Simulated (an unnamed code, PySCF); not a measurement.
# What PBE0 cost for C5H10O

C5H10O (SMILES C=CC(C)(C)O) has 16 atoms, and is taken here as neutral and with spin multiplicity 1. An NMR calculation at the PBE0/pcSseg-1 level (152 basis functions) finished in 28 s in PySCF, on 1 thread of an Arm Neoverse N1.

Neighbour distances: C–O 1.42 Å, C–C 1.32 to 1.54 Å, O–H 0.96 Å, C–H 1.08 to 1.09 Å. NMR calculation with field gradients, computed with PySCF 2.14.0 (with in-house routines). Settings: pcSseg-1 (152 functions); density fitting. PBE0 took 28 s on 1 thread of an Arm Neoverse N1. Result: mean C shielding 104.7 ppm, mean H shielding 29.18 ppm, HOMO–LUMO gap 7.92 eV.

Neighbour distances at the start: C–O 1.39 Å, C–C 1.35 to 1.61 Å, O–H 0.98 Å, C–H 1.05 to 1.13 Å. Geometry optimisation, computed with the unnamed code. Settings: STO-3G (40 functions); no search from other starts; LDA. Result: energy −265.90015 hartree, dipole 1.24 D.

Each time is the wall time of a single run on a host shared with other jobs, which makes it rough. The unnamed code was a development build of December 2026. The results hold for the settings shown, and need not be converged.
